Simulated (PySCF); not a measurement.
# HfH6O4 at 4 levels of theory: results, times and hardware

HfH6O4 has 11 atoms, and is taken here with a charge of +2 and with spin multiplicity 1. A run at the PBE0 level (118 basis functions) needed 15 s in PySCF, on 2 threads of an AMD EPYC 7R43 (Zen 3), building on an earlier run. Every run below took under a minute.

Neighbour distances: Hf–O 1.72 to 2.46 Å, O–H 0.98 Å. Single points with forces, run with PySCF 2.14.0. Settings: Hf def2-SVP with ECP60, O def2-SVP, H def2-SVP (118 functions); density fitting; started from an earlier run. Each run used 2 threads of an AMD EPYC 7R43 (Zen 3).
- BP86: 19 s; energy −351.83148 hartree, HOMO–LUMO gap 2.93 eV
- TPSS: 30 s; energy −351.77711 hartree, HOMO–LUMO gap 3.00 eV
- HF: 5.3 s; energy −349.67698 hartree, HOMO–LUMO gap 11.95 eV
- PBE0: 15 s; energy −351.40787 hartree, HOMO–LUMO gap 5.26 eV

No ratio to BP86 is drawn for TPSS or PBE0, because of a start from an earlier run.

The PBE0 run was launched with `OMP_NUM_THREADS=2 python run.py`.

Each time is the wall time of a single run on a host shared with other jobs, which makes it rough. Results belong to these settings; their convergence is not shown here.
